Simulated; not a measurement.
# Timings for SnNH6: PBE, CCSD(T) and more

SnNH6 (SMILES [NH3+][SnH3]) has 8 atoms, and is taken here with a charge of +1 and with spin multiplicity 1. A run at the CCSD(T)/def2-TZVPP level (165 basis functions) needed 2.1 min, on 2 threads of an Intel Xeon at 2.5 GHz. Every run below took under five minutes.

Neighbour distances: Sn–N 2.23 Å, Sn–H 1.69 Å, N–H 1.02 Å. Single points, run with an electronic-structure code. Settings: def2-TZVPP (165 functions); core potential. Each run used 2 threads of an Intel Xeon at 2.5 GHz.

| Method | Energy (hartree) | Correlation energy (hartree) | HOMO–LUMO gap (eV) | Wall time | Notes |
| --- | --- | --- | --- | --- | --- |
| PBE-D4 | −272.35240 | – | – | 10 s |  |
| r²SCAN-D4 | −272.47921 | – | – | 14 s |  |
| B3LYP-D4 | −272.51926 | – | – | 12 s |  |
| PBE0-D4 | −272.37226 | – | 8.55 | 12 s |  |
| ωB97M-V | −272.34288 | – | – | 21 s |  |
| CCSD(T) | −271.68387 | −0.59176 | – | 2.1 min | 5 frozen orbitals |

No ratio to PBE-D4 is drawn for the higher levels, because of possibly different loads on the hosts. A busy host probably lengthened several of these runs.

The CCSD(T) run was launched with `dft run in.yaml --threads 2 --pin off --events-out ev --progress --plain --max-ram 4352MiB`.

Each time is the wall time of a single run on a shared host, where other jobs can slow it. The program was a development build of December 2026, and later builds may differ in speed. Unless noted, its times include a search for a lower state from other starts. Results belong to these settings; their convergence is not shown here.
